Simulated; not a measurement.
# SiH2OF at 6 levels of theory: results, times and hardware

SiH2OF has 5 atoms, and is taken here with a charge of +1 and with spin multiplicity 1. A run at the CCSD(T)/def2-TZVPP level (132 basis functions) finished in 13 s, on 2 threads of an Arm Neoverse V2. Every run below took under a minute.

Neighbour distances: Si–O 1.76 Å, O–F 1.47 Å, Si–H 1.50 Å, O–H 0.98 Å. Single points, run with an electronic-structure code. Settings: def2-TZVPP (132 functions). Each run used 2 threads of an Arm Neoverse V2.

| Method | Energy (hartree) | Correlation energy (hartree) | HOMO–LUMO gap (eV) | Wall time | Notes |
| --- | --- | --- | --- | --- | --- |
| PBE-D4 | −465.06783 | – | – | 0.95 s |  |
| r²SCAN-D4 | −465.26665 | – | – | 2.0 s |  |
| B3LYP-D4 | −465.39819 | – | – | 1.1 s |  |
| PBE0-D4 | −465.07044 | – | 4.37 | 1.1 s |  |
| ωB97M-V | −465.30251 | – | – | 4.0 s |  |
| CCSD(T) | −464.64446 | −0.64445 | – | 13 s | 7 frozen orbitals |

With matching settings and hardware, ωB97M-V took about 2.0 times as long as r²SCAN-D4, and CCSD(T) about 6.3 times.

The CCSD(T) run was launched with `dft run in.yaml --threads 2 --pin off --events-out ev --progress --plain --max-ram 4352MiB`.

Times are wall-clock times, each measured once on a shared host, where other jobs can slow it. The times of the program are those of a development build of December 2026. Unless noted, its times include a search for a lower state from other starts. The results hold for the settings shown, and need not be converged.
